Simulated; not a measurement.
# What PBE and RPA@PBE cost for C16H8ClCoN8

C16H8ClCoN8 has 34 atoms, and is taken here as neutral and with spin multiplicity 5, which need not be its ground state. A run at the RPA@PBE/def2-SVP level (425 basis functions) needed 30 s, on one NVIDIA H100 GPU and 2 threads of an AMD EPYC 7R13 (Zen 3), building on an earlier run.

Neighbour distances include: Co–Cl 2.16 Å, Co–N 2.01 Å, C–N 1.33 to 1.38 Å, C–C 1.37 to 1.46 Å. Single points, run with an electronic-structure code. Settings: unrestricted; no search from other starts. Each one ran with one NVIDIA H100 GPU and 2 threads of an AMD EPYC 7R13 (Zen 3).

| Method | Basis | Energy (hartree) | Correlation energy (hartree) | Wall time | Notes |
| --- | --- | --- | --- | --- | --- |
| LDA | def2-TZVP (874 functions) | −2883.03553 | – | 13 s | density fitting; started from an earlier run |
| PBE-D4 | def2-TZVP (874 functions) | −2894.44478 | – | 19 s | density fitting; started from an earlier run |
| r²SCAN-D4 | def2-TZVP (874 functions) | −2895.45758 | – | 22 s | density fitting; started from an earlier run |
| HF | STO-3G (155 functions) | −2854.25701 | – | 23 s |  |
| B3LYP-D4 | def2-TZVP (874 functions) | −2896.14083 | – | 21 s | density fitting; started from an earlier run |
| PBE0-D4 | def2-TZVP (874 functions) | −2894.47000 | – | 35 s | density fitting; started from an earlier run |
| r²SCANh-D4 | def2-TZVP (874 functions) | −2895.36176 | – | 30 s | density fitting; started from an earlier run |
| MP2 | def2-SVP (425 functions) | −2889.61974 | −3.61642 | 25 s | 34 frozen orbitals; started from an earlier run |
| RPA@PBE | def2-SVP (425 functions) | −2891.42197 | −5.81816 | 30 s | 34 frozen orbitals; started from an earlier run |

No ratio to PBE-D4/def2-TZVP is drawn for the higher levels, because of different settings or a start from an earlier run. ⟨S²⟩ of the unrestricted determinant reaches 8.71, against 6.00 for a pure spin state.

The RPA@PBE/def2-SVP run was launched with `dft run in.yaml --threads 2 --pin off --events-out ev --progress --plain --max-ram 32768MiB --backend cuda --devices 0, --max-vram 18GiB`.

Each time is the wall time of a single run on a shared host, where other jobs can slow it. Other jobs may have used the GPU too. The times of the program are those of a development build of December 2026. Results belong to these settings; their convergence is not shown here.
